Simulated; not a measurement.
# The cost of calculations on Sn2S4

Sn2S4 has 6 atoms, and is taken here with a charge of +1 and with spin multiplicity 2. A run at the CCSD(T)/def2-SVP level (124 basis functions) finished in 71 s, on 4 threads of an Arm Neoverse V1, building on an earlier run. Every run below took under five minutes.

Neighbour distances: Sn–S 2.43 to 2.79 Å, S–S 2.05 Å. Single points, computed with an electronic-structure code. Settings: unrestricted; no search from other starts; core potential; started from an earlier run. Each one ran with 4 threads of an Arm Neoverse V1.

| Method | Basis | Energy (hartree) | Correlation energy (hartree) | Wall time | Notes |
| --- | --- | --- | --- | --- | --- |
| PBE-D4 | def2-TZVP (248 functions) | −2020.67897 | – | 8.0 s | also forces |
| r²SCAN-D4 | def2-TZVP (248 functions) | −2021.38021 | – | 18 s |  |
| B3LYP-D4 | def2-TZVP (248 functions) | −2021.55054 | – | 23 s |  |
| HSE06-D4 | def2-TZVP (248 functions) | −2020.75957 | – | 20 s |  |
| PBE0-D4 | def2-TZVP (248 functions) | −2020.78967 | – | 24 s |  |
| B2PLYP | def2-TZVP (248 functions) | −2020.39324 | – | 21 s | 28 frozen orbitals |
| MP2 | def2-TZVP (248 functions) | −2018.01726 | −1.26230 | 17 s | 28 frozen orbitals |
| CCSD(T) | def2-SVP (124 functions) | −2016.93824 | −0.76225 | 71 s | 28 frozen orbitals |

No ratio to PBE-D4/def2-TZVP is drawn for the higher levels, since the runs differ in settings.

The CCSD(T)/def2-SVP run was launched with `dft run in.yaml --threads 4 --pin off --events-out ev --progress --plain --max-ram 4787MiB`.

Each time is the wall time of a single run on a shared host, where other jobs can slow it. The program was a development build of December 2026, and later builds may differ in speed. The results hold for the settings shown, and need not be converged.
